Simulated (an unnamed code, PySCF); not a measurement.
# The cost of calculations on C4H9FOS

C4H9FOS (SMILES CC(C)S(=O)CF) has 16 atoms, and is taken here as neutral and with spin multiplicity 1.

Neighbour distances include: S–O 1.46 Å, C–S 1.87 to 1.88 Å, C–F 1.36 Å, C–C 1.51 to 1.52 Å. Single points, run with the unnamed code. Each run used 4 threads of an Arm Neoverse V2.
- r²SCAN-D4 (def2-SVP, 147 functions; no search from other starts): 2.0 s; energy −730.46049 hartree
- HF (STO-3G, 48 functions): 0.18 s; energy −719.74792 hartree

No ratio is drawn from the two times, since the runs differ in settings.

Neighbour distances include: S–O 1.46 Å, C–S 1.87 to 1.88 Å, C–F 1.36 Å, C–C 1.51 to 1.52 Å. NMR calculation, run with PySCF 2.14.0 (with in-house routines). Settings: pcSseg-1 (171 functions); density fitting; PBE0 on 1 thread of an Arm Neoverse V1. Result: mean C shielding 142.6 ppm, mean H shielding 29.40 ppm, HOMO–LUMO gap 7.14 eV.

The r²SCAN-D4/def2-SVP run was launched with `dft run input.yaml --threads 4 --pin off --max-ram 7830MiB --events-out events.jsonl --progress --plain --runs-dir runs`.

Each time is the wall time of a single run on a host shared with other jobs, which makes it rough. The unnamed code was a development build of December 2026, and later builds may differ in speed. Unless noted, its times include a search for a lower state from other starts. The results hold for the settings shown, and need not be converged.
